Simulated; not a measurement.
# What PBE and CCSD(T) cost for C2H5FSi

C2H5FSi (SMILES C#C.F[SiH3]) has 9 atoms, and is taken here as neutral and with spin multiplicity 1. A run at the CCSD(T)/def2-TZVPPD level (247 basis functions) finished in 93 s, on 4 threads of an Arm Neoverse V1.

Neighbour distances: Si–F 1.61 Å, C–C 1.20 Å, Si–H 1.48 Å, C–H 1.06 to 1.07 Å. No bond of normal length joins C2H2 and SiH3F, which come within 2.58 Å. Single points, computed with an electronic-structure code. Each one ran with 4 threads of an Arm Neoverse V1.

| Method | Basis | Energy (hartree) | Correlation energy (hartree) | Wall time | Notes |
| --- | --- | --- | --- | --- | --- |
| PBE-D4 | def2-TZVPPD (247 functions) | −468.24575 | – | 2.1 s |  |
| revPBE-D4 | def2-TZVPPD (247 functions) | −468.49777 | – | 1.5 s |  |
| B97M-V | def2-TZVPPD (247 functions) | −468.49400 | – | 6.5 s |  |
| r²SCAN-D4 | def2-TZVPPD (247 functions) | −468.48353 | – | 3.6 s |  |
| HF | STO-3G (29 functions) | −461.24025 | – | 0.10 s |  |
| B3LYP-D4 | def2-TZVPPD (247 functions) | −468.64523 | – | 2.3 s |  |
| HSE06-D4 | def2-TZVPPD (247 functions) | −468.26665 | – | 2.4 s |  |
| ωB97M-V | def2-TZVPPD (247 functions) | −468.51635 | – | 7.0 s |  |
| B2PLYP | def2-TZVPPD (247 functions) | −468.36568 | – | 4.8 s | 8 frozen orbitals |
| MP2 | def2-QZVPPD (433 functions) | −467.85080 | −0.74817 | 14 s | 8 frozen orbitals |
| CCSD(T) | def2-TZVPPD (247 functions) | −467.84330 | −0.75789 | 93 s | 8 frozen orbitals |

On like hardware and at like settings, ωB97M-V/def2-TZVPPD took about 3.3 times as long as PBE-D4/def2-TZVPPD, B2PLYP/def2-TZVPPD about 2.2 times and CCSD(T)/def2-TZVPPD about 43 times. No ratio to PBE-D4/def2-TZVPPD is drawn for MP2/def2-QZVPPD, since the runs differ in settings.

The CCSD(T)/def2-TZVPPD run was launched with `dft run in.yaml --threads 4 --pin off --events-out ev --progress --plain --max-ram 9574MiB`.

Each time is the wall time of a single run on a host shared with other jobs, which makes it rough. The program was a development build of December 2026, and later builds may differ in speed. Unless noted, its times include a search for a lower state from other starts. The results hold for the settings shown, and need not be converged.
